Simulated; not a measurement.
# How long does CCSD(T) take for CH6F2NSi?

CH6F2NSi (SMILES C[Si]([NH3+])(F)F) has 11 atoms, and is taken here with a charge of +1 and with spin multiplicity 1. A run at the CCSD(T)/def2-SVP level (104 basis functions) finished in 8.4 s, on 2 threads of an Intel Xeon Platinum 8259CL (Cascade Lake). Every run below took under a minute.

Neighbour distances include: Si–F 1.59 Å, Si–N 1.90 Å, Si–C 1.82 Å, N–H 1.03 Å. Single points, run with an electronic-structure code. Each run used 2 threads of an Intel Xeon Platinum 8259CL (Cascade Lake).
- PBE0 (def2-TZVPD, 251 functions; also forces): 11 s; energy −585.29010 hartree, HOMO–LUMO gap 10.18 eV
- MP2 (def2-TZVPP, 250 functions; 9 frozen orbitals): 6.9 s; energy −584.72521 hartree, correlation energy −1.00534 hartree
- CCSD(T) (def2-SVP, 104 functions; 9 frozen orbitals): 8.4 s; energy −584.06939 hartree, correlation energy −0.83624 hartree

No ratio to PBE0/def2-TZVPD is drawn for MP2/def2-TZVPP or CCSD(T)/def2-SVP, since the runs differ in settings.

Another geometry was used too. Neighbour distances include: Si–F 1.58 Å, Si–N 1.90 Å, Si–C 1.86 Å, N–H 1.02 to 1.03 Å. Single point, computed with an electronic-structure code. Settings: def2-SVP (104 functions); no search from other starts. r²SCAN-D4 took 2.1 s on 2 threads of an Intel Xeon Platinum 8259CL (Cascade Lake). Result: energy −585.07224 hartree, HOMO–LUMO gap 9.57 eV.

The CCSD(T)/def2-SVP run was launched with `dft run input.yaml --threads 2 --pin off --max-ram 4350MiB --events-out events.jsonl --progress --plain --runs-dir runs`.

Times are wall-clock times, each measured once on a shared host, where other jobs can slow it. The program was a development build of December 2026, and later builds may differ in speed. Unless noted, its times include a search for a lower state from other starts. Results belong to these settings; their convergence is not shown here.
